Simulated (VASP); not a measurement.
# The cost of calculations on CoCu8Al16

The system is a supercell of composition CoCu8Al16. A run at the r²SCAN level (25 atoms, 2×2×2 k mesh) finished in 1.7 h in VASP, with 1 MPI rank on an AMD EPYC (Zen 5).

Cell: 25 atoms, edges of 7.777, 7.777 and 8.556 Å, angles of 56.6°, 56.6° and 66.7°, 14.31 Å³ per atom. Single points with forces, stress and populations, computed with VASP 6.6.1. Settings: a 2×2×2 k mesh; spin-polarised.
- PBE (plane waves to 520 eV with PAW (Al, Co, Cu); also fields on a grid): 28 min with 1 MPI rank on an Intel Xeon; no gap, pressure 4.2 GPa, largest force 0.013 eV/Å, net moment 0.01 μB
- PBEsol (plane waves to 520 eV with PAW (Al, Co, Cu)): 47 min with 1 MPI rank on an Intel Xeon Platinum 8481C (Sapphire Rapids); no gap, pressure 0.7 GPa, largest force 0.167 eV/Å, net moment 0.01 μB
- r²SCAN (plane waves to 580 eV with PAW (Al, Co, Cu); also fields on a grid): 1.7 h with 1 MPI rank on an AMD EPYC (Zen 5); no gap, pressure 0.2 GPa, largest force 0.207 eV/Å, net moment 0.04 μB

No ratio to PBE is drawn for r²SCAN, since the runs differ in hardware and settings. The time of r²SCAN includes a first step with PBE, which took 23 min.

Each step of the r²SCAN run was launched with `mpirun -np 1 vasp_std > vasp.out`.

Times are wall-clock times, each measured once on a host shared with other jobs, which makes it rough. The 2×2×2 mesh is coarse, and a denser one would cost more. Some runs may not have reached the lowest state. Results belong to these settings; their convergence is not shown here.
